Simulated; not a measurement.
What PBE and CCSD(T) cost for Si2H4O2ClF

Si2H4O2ClF (SMILES O[SiH](F)[SiH](O)Cl) has 10 atoms, and is taken here as neutral and with spin multiplicity 1. A run at the CCSD(T)/def2-TZVPP level (275 basis functions) finished in 7.0 s, on one NVIDIA H100 GPU and 2 threads of an AMD EPYC 7R13 (Zen 3). Every run below took under ten seconds.

Neighbour distances include: Si–Cl 2.06 Å, Si–Si 2.34 Å, Si–F 1.60 Å, Si–O 1.63 to 1.64 Å. Single points, computed with an electronic-structure code. Each run used one NVIDIA H100 GPU and 2 threads of an AMD EPYC 7R13 (Zen 3).

Method     Basis                       Energy (hartree)  Correlation energy (hartree)  HOMO–LUMO gap (eV)  Dipole (D)  Wall time  Notes
PBE-D4     def2-TZVPP (275 functions)  −1291.51646       –                             5.39                2.05        2.4 s      also forces
r²SCAN-D4  def2-TZVPP (275 functions)  −1292.06103       –                             5.99                2.09        2.6 s      also forces
B3LYP-D4   def2-TZVPP (275 functions)  −1292.32442       –                             7.11                2.07        3.5 s      also forces
PBE0-D4    def2-TZVPP (275 functions)  −1291.60960       –                             7.51                –           2.4 s
ωB97X-V    def2-TZVPP (275 functions)  −1292.00831       –                             11.85               –           5.5 s
B2PLYP     def2-TZVPP (275 functions)  −1291.73882       –                             –                   –           3.9 s      18 frozen orbitals
MP2        def2-QZVPP (501 functions)  −1290.53772       −1.25261                      –                   –           3.8 s      18 frozen orbitals
CCSD(T)    def2-TZVPP (275 functions)  −1290.47262       −1.23112                      –                   –           7.0 s      18 frozen orbitals

No ratio to PBE-D4/def2-TZVPP is drawn for the higher levels, because of different settings or a GPU on a shared host.

Another geometry was used too. Neighbour distances include: Si–Cl 2.08 Å, Si–Si 2.35 Å, Si–F 1.60 Å, Si–O 1.63 to 1.64 Å. Single points, run with an electronic-structure code. Settings: def2-TZVPP (275 functions). Each one ran with 4 threads of an Arm Neoverse V1.

Method   Energy (hartree)  Correlation energy (hartree)  HOMO–LUMO gap (eV)  Wall time  Notes
LDA      −1286.73243       –                             4.95                2.0 s
RPA@PBE  −1290.98206       −1.82605                      –                   8.0 s      18 frozen orbitals

On like hardware and at like settings, RPA@PBE took about 4.1 times as long as LDA.

The CCSD(T)/def2-TZVPP run was launched with:
    dft run in.yaml --threads 2 --pin off --events-out ev --progress --plain --max-ram 20480MiB --backend cuda --devices 0, --max-vram 18GiB

Times are wall-clock times, each measured once on a host shared with other jobs, which makes it rough. Other jobs may have used the GPU too. The times of the program are those of a development build of December 2026. Unless noted, its times include a search for a lower state from other starts. Results belong to these settings; their convergence is not shown here.
